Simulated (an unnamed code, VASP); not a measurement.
# LuTiGe at 3 levels of theory: results, times and hardware

The system is a crystal of composition LuTiGe.

Starting cell: 6 atoms, space group P4/nmm, edges of 3.998, 3.998 and 7.543 Å, angles of 90°, 20.10 Å³ per atom. Relaxations of cell and atoms, run with the unnamed code. Further output: fields on a grid. Settings: plane waves to 420 eV with PAW; an 8×8×4 k mesh; no spin polarisation. Each one ran with 8 threads of an Arm Neoverse V2.

| Method | Relaxed volume (Å³/atom) | Gap (eV) | Wall time |
| --- | --- | --- | --- |
| PBE | 20.10 | none | 21 s |
| PBEsol | 19.29 | none | 27 s |

No cost ratio is given, because of possibly different numbers of steps.

Another cell: 6 atoms, space group P4/nmm, edges of 3.973, 3.973 and 7.596 Å, angles of 90°, 19.98 Å³ per atom. Single point with forces and stress, computed with VASP 6.6.1. Settings: plane waves to 520 eV with PAW (Ge_d, Lu, Ti_sv); a 5×5×3 k mesh; no spin polarisation; r²SCAN. Result: no gap, pressure 2.1 GPa, largest force 1.684 eV/Å.

The forces show that the atoms are well away from equilibrium. r²SCAN includes a first step with PBE.

Each step of the r²SCAN run was launched with `mpirun -np 1 vasp_std > vasp.out`.

Times are wall-clock times, each measured once on a shared host, where other jobs can slow it. The times of the unnamed code are those of a development build of December 2026. The results hold for the settings shown, and need not be converged.
